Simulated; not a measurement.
# Timings for Cs2RbLaCl6: PBE, HSE06 and more

The system is a crystal of composition Cs2RbLaCl6. A run at the HSE06 level (10 atoms, 2×2×2 k mesh) finished in 50 s, on 8 threads of an Arm Neoverse V2.

Cell: 10 atoms, space group Fm-3m, edges of 8.294 Å, angles of 60°, 40.35 Å³ per atom. Single points with forces, stress and bands on a path, run with an electronic-structure code. Settings: no spin polarisation. Each run used 8 threads of an Arm Neoverse V2.

| Method | Basis | k mesh | Gap (eV) | Pressure (GPa) | Largest force (eV/Å) | Wall time | Notes |
| --- | --- | --- | --- | --- | --- | --- | --- |
| PBE | PAW, 420 eV | 4×4×4 | 4.86 | 0.4 | 0.032 | 5.2 s | also fields on a grid |
| r²SCAN | PAW, 500 eV | 4×4×4 | 5.52 | 0.0 | 0.000 | 5.1 s |  |
| HSE06 | PAW, 420 eV | 2×2×2 | 6.19 | 0.2 | 0.070 | 50 s | also fields on a grid |
| PBE0 | PAW, 420 eV | 2×2×2 | 6.93 | 0.2 | 0.067 | 51 s |  |

No ratio to PBE is drawn for r²SCAN, HSE06 or PBE0, since the runs differ in settings.

Starting cell: 10 atoms, space group Fm-3m, edges of 8.385 Å, angles of 60°, 41.68 Å³ per atom. Relaxation of cell and atoms, computed with an electronic-structure code. Further output: fields on a grid. Settings: plane waves to 500 eV with PAW; a 4×4×4 k mesh; no spin polarisation. r²SCAN took 22 s on 8 threads of an Arm Neoverse V2. Result: relaxed volume 40.35 Å³/atom, gap 5.52 eV.

The HSE06 run was launched with `dft run input.yaml --threads 8 --pin off --max-ram 11059MiB --backend cpu --events-out ev --progress --plain --runs-dir out`.

Times are wall-clock times, each measured once on a host shared with other jobs, which makes it rough. The times of the program are those of a development build of December 2026. Gaps are read on the k mesh, which can miss the band edges. Results belong to these settings; their convergence is not shown here.
